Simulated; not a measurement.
# GdPdCu4 at 2 levels of theory: results, times and hardware

The system is a crystal of composition GdPdCu4. A relaxation of cell and atoms at the r²SCAN level (6 atoms, 10×10×10 k mesh) finished in 6.8 min, on 1 thread of an AMD EPYC 7R13 (Zen 3). Every run below took under ten minutes.

Starting cell: 6 atoms, space group F-43m, edges of 5.028 Å, angles of 60°, 14.98 Å³ per atom. Relaxations of cell and atoms, run with an electronic-structure code. Further output: populations. Settings: a 10×10×10 k mesh; spin-polarised.
- PBE (plane waves to 420 eV with PAW): 5.0 min on 1 thread of an Arm Neoverse V1; relaxed volume 15.02 Å³/atom, no gap, net moment 7.31 μB
- r²SCAN (plane waves to 500 eV with PAW): 6.8 min on 1 thread of an AMD EPYC 7R13 (Zen 3); relaxed volume 14.52 Å³/atom, no gap, net moment 7.44 μB

No ratio is drawn from the two times, since the runs differ in hardware and settings.

The r²SCAN run was launched with `dft run input.yaml --threads 1 --pin off --max-ram 2560MiB --backend cpu --events-out ev --progress --plain --runs-dir out`.

Each time is the wall time of a single run on a host shared with other jobs, which makes it rough. The program was a development build of December 2026, and later builds may differ in speed. With spin, its times can include a search for a lower state. Some runs may not have reached the lowest state. The results hold for the settings shown, and need not be converged.
